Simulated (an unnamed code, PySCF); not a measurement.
# Timings for C3H8O2SSi: r²SCAN, CCSD(T) and more

C3H8O2SSi (SMILES CS[SiH]1OCCO1) has 15 atoms, and is taken here as neutral and with spin multiplicity 1. A run at the CCSD(T)/def2-SVP level (146 basis functions) finished in 25 s in the unnamed code, on 4 threads of an Arm Neoverse V2.

Neighbour distances include: Si–S 2.11 Å, C–S 1.83 Å, Si–O 1.68 Å, C–O 1.41 Å. Single points, run with the unnamed code. Each run used 4 threads of an Arm Neoverse V2.

| Method | Basis | Energy (hartree) | Correlation energy (hartree) | Wall time | Notes |
| --- | --- | --- | --- | --- | --- |
| MP2 | def2-TZVPP (351 functions) | −955.96059 | −1.26924 | 8.4 s | 15 frozen orbitals |
| CCSD(T) | def2-SVP (146 functions) | −955.22102 | −1.09941 | 25 s | 15 frozen orbitals |

No ratio is drawn from the two times, since the runs differ in settings.

Another geometry was used too. Neighbour distances include: Si–S 2.12 Å, C–S 1.82 Å, Si–O 1.63 Å, C–O 1.40 Å. NMR calculation with field gradients, run with PySCF 2.14.0 (with in-house routines). Settings: pcSseg-1 (173 functions); density fitting; PBE0. Result: mean C shielding 140.8 ppm, mean H shielding 28.17 ppm, HOMO–LUMO gap 7.28 eV.

Another geometry was used too. Neighbour distances include: Si–S 2.12 Å, C–S 1.82 Å, Si–O 1.63 to 1.64 Å, C–O 1.40 Å. Single point, computed with the unnamed code. Settings: def2-SVP (146 functions); no search from other starts. r²SCAN-D4 took 1.8 s on 4 threads of an Arm Neoverse V2. Result: energy −956.72986 hartree.

The CCSD(T)/def2-SVP run was launched with `dft run input.yaml --threads 4 --pin off --max-ram 7830MiB --events-out events.jsonl --progress --plain --runs-dir runs`.

Each time is the wall time of a single run on a shared host, where other jobs can slow it. The times of the unnamed code are those of a development build of December 2026. Unless noted, its times include a search for a lower state from other starts. The results hold for the settings shown, and need not be converged.
